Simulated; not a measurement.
# What PBE and CCSD(T) cost for CH4BFSi

CH4BFSi has 8 atoms, and is taken here as neutral and with spin multiplicity 1. A run at the CCSD(T)/def2-TZVPP level (191 basis functions) needed 54 s, on 2 threads of an Arm Neoverse V2.

Neighbour distances include: Si–C 1.78 Å, B–Si 2.14 Å, C–F 1.33 Å, B–C 1.42 Å. Single points, run with an electronic-structure code. Settings: def2-TZVPP (191 functions). Each one ran with 2 threads of an Arm Neoverse V2.
- PBE-D4: 2.2 s; energy −454.35050 hartree
- r²SCAN-D4: 4.6 s; energy −454.57568 hartree
- B3LYP-D4: 3.0 s; energy −454.72049 hartree
- PBE0-D4: 2.9 s; energy −454.38593 hartree, HOMO–LUMO gap 5.84 eV
- ωB97M-V: 9.5 s; energy −454.60221 hartree
- CCSD(T) (8 frozen orbitals): 54 s; energy −453.92492 hartree, correlation energy −0.69712 hartree

At the same numerical settings on the same kind of machine, r²SCAN-D4 took about 2.1 times as long as PBE-D4, ωB97M-V about 4.4 times and CCSD(T) about 25 times.

The CCSD(T) run was launched with `dft run in.yaml --threads 2 --pin off --events-out ev --progress --plain --max-ram 4352MiB`.

Each time is the wall time of a single run on a host shared with other jobs, which makes it rough. The program was a development build of December 2026, and later builds may differ in speed. Unless noted, its times include a search for a lower state from other starts. The results hold for the settings shown, and need not be converged.
